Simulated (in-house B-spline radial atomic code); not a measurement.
System: Pu⁹⁰⁺ (Z = 94, 4 electrons), configuration [He] 2s2. Level of theory: Dirac-Hartree-Fock, average of configuration, Fermi nucleus, basis-set limit. Computed with an in-house B-spline radial code.

```
Z = 94
electrons = 4.0
configuration = [He] 2s2
hamiltonian = dirac
method = hf
spin_polarised = False
nucleus = fermi
rms_radius = 5.8948
mass_number = 244
atomic_mass = 244.064204401
speed_of_light = 137.035999084
```

Wanted: the large and small radial components of the 1s1/2 spinor.

The spinor has κ = −1: the large component has l = 0 and 0 radial nodes, the small one has l = 1. The small component carries 13 % of the norm; ⟨r⟩ = 0.0132 bohr and the eigenvalue is −135.6 keV.

[The picture that belongs here is missing.]

A run of the calculation behind this took 0.19 s of wall time on one thread (processor not recorded).
